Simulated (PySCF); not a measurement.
# CH9OPSi2: results and run times by method

CH9OPSi2 (SMILES CO[SiH2]P[SiH3]) has 14 atoms, and is taken here as neutral and with spin multiplicity 1. An NMR calculation at the PBE0/pcSseg-1 level (151 basis functions) took 25 s in PySCF, on 1 thread of an Arm Neoverse N1.

Neighbour distances include: Si–P 2.25 to 2.26 Å, Si–O 1.66 Å, C–O 1.40 Å, P–H 1.43 Å. NMR calculations, run with PySCF 2.14.0 (with in-house routines). Settings: density fitting. Each run used 1 thread of an Arm Neoverse N1.

| Method | Basis | Mean C shielding (ppm) | Mean H shielding (ppm) | HOMO–LUMO gap (eV) | Wall time | Notes |
| --- | --- | --- | --- | --- | --- | --- |
| CAM-B3LYP | pcSseg-2 (327 functions) | 126.9 | 27.56 | 9.48 | 2.2 min |  |
| PBE0 | pcSseg-1 (151 functions) | 129.6 | 27.42 | 7.67 | 25 s | continuum solvent, dichloromethane |

No cost ratio is given, since the runs differ in settings.

Each time is the wall time of a single run on a shared host, where other jobs can slow it. Results belong to these settings; their convergence is not shown here.
